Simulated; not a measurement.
# What r²SCAN and CCSD(T) cost for C5H7BSe

C5H7BSe (SMILES CBc1ccc[se]1) has 14 atoms, and is taken here as neutral and with spin multiplicity 1. A run at the CCSD(T)/def2-SVP level (151 basis functions) took 47 s, on 4 threads of an Arm Neoverse V1. Every run below took under a minute.

Neighbour distances include: C–Se 1.85 to 1.89 Å, C–C 1.38 to 1.42 Å, B–C 1.53 to 1.57 Å, C–H 1.09 to 1.11 Å. Single points, computed with an electronic-structure code. Each one ran with 4 threads of an Arm Neoverse V1.

| Method | Basis | Energy (hartree) | Correlation energy (hartree) | Wall time | Notes |
| --- | --- | --- | --- | --- | --- |
| MP2 | def2-TZVPP (332 functions) | −2619.19163 | −1.18730 | 13 s | 15 frozen orbitals |
| CCSD(T) | def2-SVP (151 functions) | −2618.54234 | −1.07447 | 47 s | 15 frozen orbitals |

No cost ratio is given, since the runs differ in settings.

Another geometry was used too. Neighbour distances include: C–Se 1.84 to 1.89 Å, C–C 1.36 to 1.41 Å, B–C 1.53 to 1.57 Å, C–H 1.08 to 1.09 Å. Single point, computed with an electronic-structure code. Settings: def2-SVP (151 functions); no search from other starts. r²SCAN-D4 took 2.4 s on 4 threads of an Arm Neoverse V1. Result: energy −2620.54548 hartree.

The CCSD(T)/def2-SVP run was launched with `dft run input.yaml --threads 4 --pin off --max-ram 7830MiB --events-out events.jsonl --progress --plain --runs-dir runs`.

Each time is the wall time of a single run on a shared host, where other jobs can slow it. The program was a development build of December 2026, and later builds may differ in speed. Unless noted, its times include a search for a lower state from other starts. The results hold for the settings shown, and need not be converged.
